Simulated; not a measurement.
# GaSiNCl2: results and run times by method

GaSiNCl2 has 5 atoms, and is taken here as neutral and with spin multiplicity 1. A run at the r²SCAN-D4/def2-SVP level (100 basis functions) needed 2.0 s, on 1 thread of an Intel Xeon Platinum 8488C (Sapphire Rapids).

Neighbour distances: Ga–Cl 2.21 to 2.75 Å, Si–Cl 1.97 Å, Si–N 1.56 Å. Single points, computed with an electronic-structure code. Each one ran with 1 thread of an Intel Xeon Platinum 8488C (Sapphire Rapids).
- r²SCAN-D4 (def2-SVP, 100 functions; no search from other starts): 2.0 s; energy −3188.67705 hartree, HOMO–LUMO gap 2.76 eV
- HF (STO-3G, 50 functions): 2.4 s; energy −3149.24982 hartree

No cost ratio is given, since the runs differ in settings.

The r²SCAN-D4/def2-SVP run was launched with `dft run input.yaml --threads 1 --pin off --max-ram 2610MiB --events-out events.jsonl --progress --plain --runs-dir runs`.

Times are wall-clock times, each measured once on a host shared with other jobs, which makes it rough. The program was a development build of December 2026, and later builds may differ in speed. Unless noted, its times include a search for a lower state from other starts. The results hold for the settings shown, and need not be converged.
